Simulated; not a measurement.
# How long does CCSD(T) take for C7H3N3?

C7H3N3 (SMILES C#Cc1nccnc1C#N) has 13 atoms, and is taken here as neutral and with spin multiplicity 1. A run at the CCSD(T)/def2-SVP level (155 basis functions) needed 4.7 min, on 2 threads of an AMD EPYC (Zen 3). Every run below took under five minutes.

Neighbour distances: C–N 1.17 to 1.35 Å, C–C 1.22 to 1.44 Å, C–H 1.08 to 1.10 Å. Single points, computed with an electronic-structure code. Hardware for each run: 2 threads of an AMD EPYC (Zen 3).

| Method | Basis | Energy (hartree) | Correlation energy (hartree) | Wall time | Notes |
| --- | --- | --- | --- | --- | --- |
| MP2 | def2-TZVPP (352 functions) | −431.85980 | −1.64185 | 79 s | 10 frozen orbitals |
| CCSD(T) | def2-SVP (155 functions) | −431.18123 | −1.44739 | 4.7 min | 10 frozen orbitals |

No ratio is drawn from the two times, since the runs differ in settings.

Another geometry was used too. Neighbour distances: C–N 1.15 to 1.33 Å, C–C 1.20 to 1.42 Å, C–H 1.05 to 1.08 Å. Single point, run with an electronic-structure code. Settings: def2-SVP (155 functions); no search from other starts. r²SCAN-D4 took 9.3 s on 2 threads of an AMD EPYC (Zen 3). Result: energy −432.12710 hartree, HOMO–LUMO gap 3.52 eV.

The CCSD(T)/def2-SVP run was launched with `dft run input.yaml --threads 2 --pin off --max-ram 5220MiB --events-out events.jsonl --progress --plain --runs-dir runs`.

Each time is the wall time of a single run on a host shared with other jobs, which makes it rough. The times of the program are those of a development build of December 2026. Unless noted, its times include a search for a lower state from other starts. Results belong to these settings; their convergence is not shown here.
